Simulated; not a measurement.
# The cost of calculations on C4H4BBrO

C4H4BBrO (SMILES OC1=CC=C(Br)B1) has 11 atoms, and is taken here as neutral and with spin multiplicity 1. A run at the r²SCAN-D4/def2-SVP level (136 basis functions) finished in 1.6 s, on 2 threads of an AMD EPYC 9R45 (Zen 5).

Neighbour distances include: C–Br 1.90 Å, C–O 1.36 Å, C–C 1.34 to 1.47 Å, B–C 1.56 to 1.59 Å. Single points, run with an electronic-structure code. Each run used 2 threads of an AMD EPYC 9R45 (Zen 5).

| Method | Basis | Energy (hartree) | HOMO–LUMO gap (eV) | Wall time | Notes |
| --- | --- | --- | --- | --- | --- |
| r²SCAN-D4 | def2-SVP (136 functions) | −2828.33695 | 0.97 | 1.6 s | no search from other starts |
| HF | STO-3G (52 functions) | −2794.75299 | – | 0.25 s |  |

No cost ratio is given, since the runs differ in settings.

The r²SCAN-D4/def2-SVP run was launched with `dft run input.yaml --threads 2 --pin off --max-ram 5220MiB --events-out events.jsonl --progress --plain --runs-dir runs`.

Times are wall-clock times, each measured once on a shared host, where other jobs can slow it. The program was a development build of December 2026, and later builds may differ in speed. Unless noted, its times include a search for a lower state from other starts. Results belong to these settings; their convergence is not shown here.
